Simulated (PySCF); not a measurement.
# How long does PBE0 take for C4H9BCl2?

C4H9BCl2 (SMILES CCCCB(Cl)Cl) has 16 atoms, and is taken here as neutral and with spin multiplicity 1. An NMR calculation at the PBE0/pcSseg-1 level (178 basis functions) took 17 s in PySCF, on 1 thread of an Intel Xeon 6975P-C (Granite Rapids).

Neighbour distances: B–Cl 1.71 to 1.72 Å, C–C 1.52 to 1.53 Å, B–C 1.59 Å, C–H 1.09 to 1.10 Å. NMR calculations with field gradients, computed with PySCF 2.14.0 (with in-house routines). Settings: density fitting. Each run used 1 thread of an Intel Xeon 6975P-C (Granite Rapids).
- BHandHLYP (6-31G, 89 functions): 7.0 s; mean C shielding 175.2 ppm, mean H shielding 31.90 ppm, HOMO–LUMO gap 9.92 eV
- PBE0 (pcSseg-1, 178 functions): 17 s; mean C shielding 158.1 ppm, mean H shielding 30.43 ppm, HOMO–LUMO gap 7.57 eV

No cost ratio is given, since the runs differ in settings.

Each time is the wall time of a single run on a shared host, where other jobs can slow it. The results hold for the settings shown, and need not be converged.
